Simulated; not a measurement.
# Be2As3P: results and run times by method

The system is a crystal of composition Be2As3P. A relaxation of cell and atoms at the r²SCAN+rVV10 level (6 atoms, 6×6×6 k mesh) needed 29 s, on 2 threads of an AMD EPYC 9R45 (Zen 5). Every run below took under five minutes.

Starting cell: 6 atoms, space group R-3m, edges of 5.186 Å, angles of 62.4°, 17.30 Å³ per atom. Relaxation of cell and atoms, computed with an electronic-structure code. Settings: plane waves to 500 eV with PAW; a 6×6×6 k mesh; no spin polarisation. r²SCAN+rVV10 took 29 s on 2 threads of an AMD EPYC 9R45 (Zen 5). Result: relaxed volume 17.76 Å³/atom, no gap.

Starting cell: 6 atoms, space group P1, edges of 5.184, 5.145 and 5.217 Å, angles of 64.3°, 62.9° and 63.1°, 17.63 Å³ per atom. Relaxation of cell and atoms, run with an electronic-structure code. Further output: fields on a grid. Settings: plane waves to 420 eV with PAW; a 4×4×4 k mesh; no spin polarisation. PBEsol took 4.6 min on 2 threads of an Arm Neoverse V2. Result: relaxed volume 20.21 Å³/atom, gap 0.39 eV.

The r²SCAN+rVV10 run was launched with `dft run input.yaml --threads 2 --pin off --max-ram 2211MiB --backend cpu --events-out ev --progress --plain --runs-dir out`.

Each time is the wall time of a single run on a host shared with other jobs, which makes it rough. The times of the program are those of a development build of December 2026. Gaps are read on the k mesh, which can miss the band edges. The results hold for the settings shown, and need not be converged.
